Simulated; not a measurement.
What r²SCAN and CCSD(T) cost for CH9NSbSi

CH9NSbSi (SMILES C[SiH2][SbH][NH3+]) has 13 atoms, and is taken here with a charge of +1 and with spin multiplicity 1. A run at the CCSD(T)/def2-SVP level (117 basis functions) finished in 14 s, on 2 threads of an Arm Neoverse V2.

Neighbour distances include: Si–Sb 2.67 Å, Sb–N 2.32 Å, Si–C 1.89 Å, Sb–H 1.74 Å. Single points, computed with an electronic-structure code. Settings: core potential. Hardware for each run: 2 threads of an Arm Neoverse V2.

Method   Basis                       Energy (hartree)  Correlation energy (hartree)  Wall time  Notes
MP2      def2-TZVPP (280 functions)  −626.47185        −0.87146                      7.5 s      11 frozen orbitals
CCSD(T)  def2-SVP (117 functions)    −626.00172        −0.62363                      14 s       11 frozen orbitals

No ratio is drawn from the two times, since the runs differ in settings.

Another geometry was used too. Neighbour distances include: Si–Sb 2.66 Å, Sb–N 2.36 Å, Si–C 1.90 Å, Sb–H 1.71 Å. Single point, computed with an electronic-structure code. Settings: def2-SVP (117 functions); no search from other starts; core potential. r²SCAN-D4 took 2.2 s on 2 threads of an Arm Neoverse V2. Result: energy −627.63129 hartree.

The CCSD(T)/def2-SVP run was launched with:
    dft run input.yaml --threads 2 --pin off --max-ram 4350MiB --events-out events.jsonl --progress --plain --runs-dir runs

Each time is the wall time of a single run on a host shared with other jobs, which makes it rough. The times of the program are those of a development build of December 2026. Unless noted, its times include a search for a lower state from other starts. The results hold for the settings shown, and need not be converged.
